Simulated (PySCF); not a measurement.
# The cost of calculations on YbH2OCl3

YbH2OCl3 has 7 atoms, and is taken here as neutral and with spin multiplicity 1. A run at the M06-L level (111 basis functions) took 7.4 s in PySCF, on 2 threads of an Arm Neoverse V2, building on an earlier run. Every run below took under ten seconds.

Neighbour distances: Yb–Cl 2.44 to 2.45 Å, Yb–O 2.31 Å, O–H 0.97 Å. Single points with forces, run with PySCF 2.14.0. Settings: Yb lcecp-1-SVP with ECP59, Cl def2-SVP, O def2-SVP, H def2-SVP (111 functions); density fitting; 13 f electrons in the core, outside the multiplicity; started from an earlier run. Each one ran with 2 threads of an Arm Neoverse V2.

| Method | Energy (hartree) | HOMO–LUMO gap (eV) | Dipole (D) | Wall time |
| --- | --- | --- | --- | --- |
| BLYP | −1496.19189 | 4.66 | 5.80 | 5.5 s |
| M06-L | −1496.27713 | 5.94 | 5.87 | 7.4 s |

No ratio is drawn from the two times, because of a start from an earlier run.

The M06-L run was launched with `OMP_NUM_THREADS=2 python run.py`.

Times are wall-clock times, each measured once on a shared host, where other jobs can slow it. Results belong to these settings; their convergence is not shown here.
